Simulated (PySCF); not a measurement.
# C4H12BO2 at 2 levels of theory: results, times and hardware

C4H12BO2 (SMILES C[BH-](O)OC(C)C) has 19 atoms, and is taken here with a charge of −1 and with spin multiplicity 1. An NMR calculation at the PBE0/pcSseg-1 level (179 basis functions) needed 22 s in PySCF, on 1 thread of an Intel Xeon Platinum 8488C (Sapphire Rapids). Every run below took under a minute.

Neighbour distances include: C–O 1.38 Å, B–O 1.49 to 1.50 Å, C–C 1.53 Å, B–C 1.63 Å. NMR calculation, computed with PySCF 2.14.0 (with in-house routines). Settings: pcSseg-1 (179 functions); density fitting. PBE0 took 22 s on 1 thread of an Intel Xeon Platinum 8488C (Sapphire Rapids). Result: mean C shielding 150.0 ppm, mean H shielding 30.44 ppm, HOMO–LUMO gap 6.72 eV.

The geometry is the same as above. Single point, run with PySCF 2.14.0 (with in-house routines). Settings: ma-def2-SVP (186 functions); density fitting; continuum solvent, tetrahydrofuran. ωB97X-D3(BJ) took 13 s on 1 thread of an Intel Xeon Platinum 8488C (Sapphire Rapids). Result: energy −335.05406 hartree, HOMO–LUMO gap 9.91 eV.

Each time is the wall time of a single run on a shared host, where other jobs can slow it. The results hold for the settings shown, and need not be converged.
